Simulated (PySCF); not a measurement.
# Timings for BGeSi2H9O2: PBE0 and B3LYP

BGeSi2H9O2 (SMILES OB(O)[SiH2][SiH2][GeH3]) has 15 atoms, and is taken here as neutral and with spin multiplicity 1. A TDDFT calculation at the B3LYP/def2-SVPD level (224 basis functions) took 76 s in PySCF, on 1 thread of an Arm Neoverse N1. Every run below took under five minutes.

Neighbour distances include: Ge–Si 2.39 Å, Si–Si 2.36 Å, B–Si 2.04 Å, B–O 1.36 Å. TDDFT calculation with polarisability, run with PySCF 2.14.0 (with in-house routines). Settings: def2-SVPD (224 functions); density fitting; continuum solvent, chloroform. B3LYP (6 singlets) took 76 s on 1 thread of an Arm Neoverse N1. Result: lowest singlet excitation 5.86 eV, HOMO–LUMO gap 6.85 eV.

The geometry is the same as above. NMR calculation, run with PySCF 2.14.0 (with in-house routines). Settings: pcSseg-1 (185 functions); density fitting; continuum solvent, water. PBE0 took 50 s on 1 thread of an Arm Neoverse N1. Result: mean H shielding 27.45 ppm, HOMO–LUMO gap 7.42 eV.

Each time is the wall time of a single run on a shared host, where other jobs can slow it. The results hold for the settings shown, and need not be converged.
